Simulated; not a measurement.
# Cu2H2: results and run times by method

Cu2H2 has 4 atoms, and is taken here with a charge of −1 and with spin multiplicity 2. A run at the CCSD(T)/def2-TZVPD level (114 basis functions) needed 22 s, on 4 threads of an Arm Neoverse V1, building on an earlier run. Every run below took under a minute.

Neighbour distances: Cu–Cu 2.39 Å, Cu–H 1.52 to 1.66 Å. Single points, run with an electronic-structure code. Settings: def2-TZVPD (114 functions); unrestricted. Hardware for each run: 4 threads of an Arm Neoverse V1.

| Method | Energy (hartree) | Correlation energy (hartree) | Wall time | Notes |
| --- | --- | --- | --- | --- |
| PBE-D4 | −3281.79615 | – | 1.7 s | no search from other starts; started from an earlier run |
| r²SCAN-D4 | −3282.25261 | – | 4.7 s | no search from other starts; started from an earlier run |
| PBE0-D4 | −3281.77748 | – | 3.0 s |  |
| CCSD(T) | −3279.85199 | −0.84791 | 22 s | 18 frozen orbitals; no search from other starts; started from an earlier run |

No ratio to PBE-D4 is drawn for r²SCAN-D4, PBE0-D4 or CCSD(T), because of different settings or a start from an earlier run. The highest filled level lies above zero in at least one run, where the extra charge is then held only by the finite basis.

The CCSD(T) run was launched with `dft run in.yaml --threads 4 --pin off --events-out ev --progress --plain --max-ram 3916MiB`.

Times are wall-clock times, each measured once on a host shared with other jobs, which makes it rough. The times of the program are those of a development build of December 2026. Unless noted, its times include a search for a lower state from other starts. The results hold for the settings shown, and need not be converged.
